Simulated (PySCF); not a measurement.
# What BLYP and CAM-B3LYP cost for C2O2Pt

C2O2Pt has 5 atoms, and is taken here as neutral and with spin multiplicity 1. A run at the CAM-B3LYP level (88 basis functions) took 3.0 s in PySCF, on 2 threads of an Arm Neoverse V2, building on an earlier run. Every run below took under ten seconds.

Neighbour distances: Pt–C 1.91 Å, C–O 1.14 Å. Single points with forces, run with PySCF 2.14.0. Settings: Pt def2-SVP with ECP60, C def2-SVP, O def2-SVP (88 functions); density fitting; started from an earlier run. Each run used 2 threads of an Arm Neoverse V2.

| Method | Energy (hartree) | HOMO–LUMO gap (eV) | Wall time |
| --- | --- | --- | --- |
| BLYP | −345.86315 | 2.53 | 2.5 s |
| M06-L | −345.94044 | 2.90 | 3.6 s |
| r²SCAN | −345.83357 | 2.92 | 3.4 s |
| CAM-B3LYP | −345.74840 | 6.84 | 3.0 s |

No ratio to BLYP is drawn for M06-L, r²SCAN or CAM-B3LYP, because of a start from an earlier run.

The CAM-B3LYP run was launched with `OMP_NUM_THREADS=2 python run.py`.

Times are wall-clock times, each measured once on a shared host, where other jobs can slow it. Results belong to these settings; their convergence is not shown here.
